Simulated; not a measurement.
Timings for CHGeSi: PBE, RPA@PBE and more

CHGeSi has 4 atoms, and is taken here as neutral and with spin multiplicity 6, which need not be its ground state. A run at the RPA@PBE/cc-pVDZ level (64 basis functions) finished in 17 s, on 1 thread of an Arm Neoverse V1.

Neighbour distances: Ge–Si 2.25 Å, Si–C 1.74 Å, Ge–H 1.79 Å, Si–H 1.70 Å. Single points, run with an electronic-structure code. Settings: cc-pVDZ (64 functions); unrestricted. Hardware for each run: 1 thread of an Arm Neoverse V1.

Method   Energy (hartree)  Correlation energy (hartree)  Wall time  Notes
PBE      −2404.30648       –                             12 s
r²SCAN   −2404.76177       –                             26 s
HF       −2402.42866       –                             8.0 s
B3LYP    −2404.87427       –                             9.0 s
PBE0     −2404.38572       –                             7.0 s
ωB97M-V  −2404.65845       –                             28 s
B2PLYP   −2404.22178       –                             14 s       20 frozen orbitals
MP2      −2402.62497       −0.19631                      9.5 s      20 frozen orbitals; also forces
RPA@PBE  −2402.80908       −0.43646                      17 s       20 frozen orbitals

No ratio to PBE is drawn for the higher levels, because of different settings or searches for a lower state.

The RPA@PBE run was launched with:
    dft run in.yaml --threads 1 --pin off --events-out ev --progress --plain --max-ram 2393MiB

Each time is the wall time of a single run on a host shared with other jobs, which makes it rough. The times of the program are those of a development build of December 2026. Unless noted, its times include a search for a lower state from other starts. Results belong to these settings; their convergence is not shown here.
